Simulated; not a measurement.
# What PBE and CCSD(T) cost for SnGe3

SnGe3 has 4 atoms, and is taken here with a charge of +1 and with spin multiplicity 2. A run at the CCSD(T)/def2-SVP level (122 basis functions) needed 58 s, on 4 threads of an Arm Neoverse V2, building on an earlier run. Every run below took under a minute.

Neighbour distances: Sn–Ge 2.67 Å, Ge–Ge 2.43 to 2.95 Å. Single points, run with an electronic-structure code. Settings: unrestricted; no search from other starts. Each run used 4 threads of an Arm Neoverse V2.

| Method | Basis | Energy (hartree) | Correlation energy (hartree) | Wall time | Notes |
| --- | --- | --- | --- | --- | --- |
| PBE-D4 | def2-TZVP (194 functions) | −6444.19111 | – | 3.8 s | core potential; started from an earlier run |
| r²SCAN-D4 | def2-TZVP (194 functions) | −6445.15528 | – | 11 s | core potential; started from an earlier run |
| HF | STO-3G (81 functions) | −12118.35893 | – | 4.7 s |  |
| HSE06-D4 | def2-TZVP (194 functions) | −6444.33420 | – | 8.0 s | core potential; started from an earlier run |
| PBE0-D4 | def2-TZVP (194 functions) | −6444.33144 | – | 10 s | core potential; started from an earlier run; also forces |
| ωB97X-V | def2-TZVP (194 functions) | −6444.46357 | – | 29 s | core potential; started from an earlier run |
| PBE0-DH | def2-SVPD (146 functions) | −6443.11249 | – | 27 s | 31 frozen orbitals; core potential; also forces |
| MP2 | def2-TZVP (194 functions) | −6440.21477 | −0.98453 | 16 s | 31 frozen orbitals; core potential; started from an earlier run |
| RPA@PBE | def2-TZVP (194 functions) | −6440.56829 | −1.42297 | 8.0 s | 31 frozen orbitals; core potential; started from an earlier run |
| CCSD(T) | def2-SVP (122 functions) | −6439.18759 | −0.75826 | 58 s | 31 frozen orbitals; core potential; started from an earlier run |

No ratio to PBE-D4/def2-TZVP is drawn for the higher levels, because of different settings or a start from an earlier run. ⟨S²⟩ of the unrestricted determinant reaches 1.95, against 0.75 for a pure spin state.

The CCSD(T)/def2-SVP run was launched with `dft run in.yaml --threads 4 --pin off --events-out ev --progress --plain --max-ram 4787MiB`.

Times are wall-clock times, each measured once on a host shared with other jobs, which makes it rough. The program was a development build of December 2026, and later builds may differ in speed. Results belong to these settings; their convergence is not shown here.
